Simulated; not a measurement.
# RuC128: results and run times by method

The system is a supercell of composition RuC128 with a charge of +2 per cell. A run at the HSE06 level (129 atoms, 1×1×1 shifted k mesh) needed 19 s, on one NVIDIA H100 GPU and 4 threads of an AMD EPYC 7R13 (Zen 3), building on an earlier run. Every run below took under a minute.

Cell: 129 atoms, edges of 10.102 Å, angles of 60°, 5.65 Å³ per atom. Single points with forces, computed with an electronic-structure code. Settings: no spin polarisation. Hardware for each run: one NVIDIA H100 GPU and 4 threads of an AMD EPYC 7R13 (Zen 3).

| Method | Basis | k mesh | Gap (eV) | Largest force (eV/Å) | Wall time | Notes |
| --- | --- | --- | --- | --- | --- | --- |
| PBE | PAW (an earlier set), 420 eV | 2×2×2 shifted | 1.29 | 0.634 | 11 s | started from an earlier run; also populations and analysis of states |
| r²SCAN | PAW (an earlier set), 500 eV | 2×2×2 shifted | 1.47 | 0.602 | 4.3 s |  |
| HSE06 | PAW (an earlier set), 420 eV | 1×1×1 shifted | 2.26 | 0.460 | 19 s | started from an earlier run; also populations and analysis of states |

No ratio to PBE is drawn for r²SCAN or HSE06, since the runs differ in settings.

Times are wall-clock times, each measured once on a shared host, where other jobs can slow it. Other jobs may have used the GPU too. The program was a development build of December 2026, and later builds may differ in speed. Gaps lie between the cell's highest filled and lowest empty level on the k mesh. The 1×1×1 mesh is coarse, and a denser one would cost more. Results belong to these settings; their convergence is not shown here.
